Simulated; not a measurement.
# As4O6 at 3 levels of theory: results, times and hardware

As4O6 has 10 atoms, and is taken here as neutral and with spin multiplicity 1. A run at the PBE0-D4/def2-TZVP level (378 basis functions) finished in 18 s, on 4 threads of an Intel Xeon Platinum 8488C (Sapphire Rapids). Every run below took under a minute.

Neighbour distances: As–O 1.74 to 1.88 Å. Single points, run with an electronic-structure code. Settings: def2-TZVP (378 functions); no search from other starts. Each one ran with 4 threads of an Intel Xeon Platinum 8488C (Sapphire Rapids).
- PBE-D4 (started from an earlier run): 5.5 s; energy −9393.50258 hartree, HOMO–LUMO gap 3.27 eV
- r²SCAN-D4 (started from an earlier run): 10 s; energy −9395.02488 hartree, HOMO–LUMO gap 3.66 eV
- PBE0-D4: 18 s; energy −9393.71520 hartree, HOMO–LUMO gap 5.20 eV

No ratio to PBE-D4 is drawn for r²SCAN-D4 or PBE0-D4, because of different settings or a start from an earlier run.

The PBE0-D4 run was launched with `dft run in.yaml --threads 4 --pin off --events-out ev --progress --plain --max-ram 6963MiB`.

Each time is the wall time of a single run on a shared host, where other jobs can slow it. The program was a development build of December 2026, and later builds may differ in speed. Results belong to these settings; their convergence is not shown here.
